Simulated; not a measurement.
# Timings for C3H6Na: r²SCAN, CCSD(T) and more

C3H6Na has 10 atoms, and is taken here with a charge of +1 and with spin multiplicity 1. A run at the CCSD(T)/def2-TZVP level (161 basis functions) needed 41 s, on 2 threads of an Arm Neoverse V1. Every run below took under a minute.

Neighbour distances: Na–C 2.59 to 2.91 Å, C–C 1.35 to 1.50 Å, C–H 1.10 Å. Single points, run with an electronic-structure code. Hardware for each run: 2 threads of an Arm Neoverse V1.
- PBE0 (def2-TZVPD, 200 functions; also forces): 5.4 s; energy −279.80579 hartree, HOMO–LUMO gap 6.71 eV
- CCSD(T) (def2-TZVP, 161 functions; 4 frozen orbitals): 41 s; energy −279.52969 hartree, correlation energy −0.71892 hartree

No ratio is drawn from the two times, since the runs differ in settings.

Another geometry was used too. Neighbour distances: Na–C 2.54 to 2.74 Å, C–C 1.33 to 1.49 Å, C–H 1.08 to 1.10 Å. Single point, run with an electronic-structure code. Settings: def2-SVP (87 functions); no search from other starts. r²SCAN-D4 took 1.7 s on 2 threads of an Arm Neoverse V1. Result: energy −279.76044 hartree.

The CCSD(T)/def2-TZVP run was launched with `dft run input.yaml --threads 2 --pin off --max-ram 4350MiB --events-out events.jsonl --progress --plain --runs-dir runs`.

Times are wall-clock times, each measured once on a host shared with other jobs, which makes it rough. The program was a development build of December 2026, and later builds may differ in speed. Unless noted, its times include a search for a lower state from other starts. The results hold for the settings shown, and need not be converged.
